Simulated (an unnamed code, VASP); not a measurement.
# Sr32HO32: PBEsol and HSE06

The system is a supercell of composition Sr32HO32 with a charge of −1 per cell. A run at the HSE06 level (65 atoms, 1×1×1 shifted k mesh) finished in 15 s in the unnamed code, on one NVIDIA GB200 GPU and 8 threads of an Arm Neoverse V2.

Cell: 65 atoms, edges of 10.245 Å, angles of 90°, 16.55 Å³ per atom. Single point with forces, populations and analysis of states, run with the unnamed code. Settings: plane waves to 420 eV with PAW; a 1×1×1 shifted k mesh; no spin polarisation; symmetry off. HSE06 took 15 s on one NVIDIA GB200 GPU and 8 threads of an Arm Neoverse V2. Result: gap 3.95 eV, largest force 0.067 eV/Å.

The cell is the same as above. Single point with forces and stress, run with VASP 6.6.1. Settings: plane waves to 520 eV with PAW (H, O, Sr_sv); a 1×1×1 shifted k mesh; no spin polarisation; symmetry off; PBEsol. Result: largest force 0.042 eV/Å.

The HSE06 run was launched with `dft run in.yaml --threads 8 --pin off --max-ram 118750MiB --runs-dir r --events-out ev --progress --plain --backend cuda --devices 0, --max-vram 170GiB`.

Times are wall-clock times, each measured once on a host shared with other jobs, which makes it rough. Other jobs may have used the GPU too. The times of the unnamed code are those of a development build of December 2026. Gaps lie between the cell's highest filled and lowest empty level on the k mesh. The results hold for the settings shown, and need not be converged.
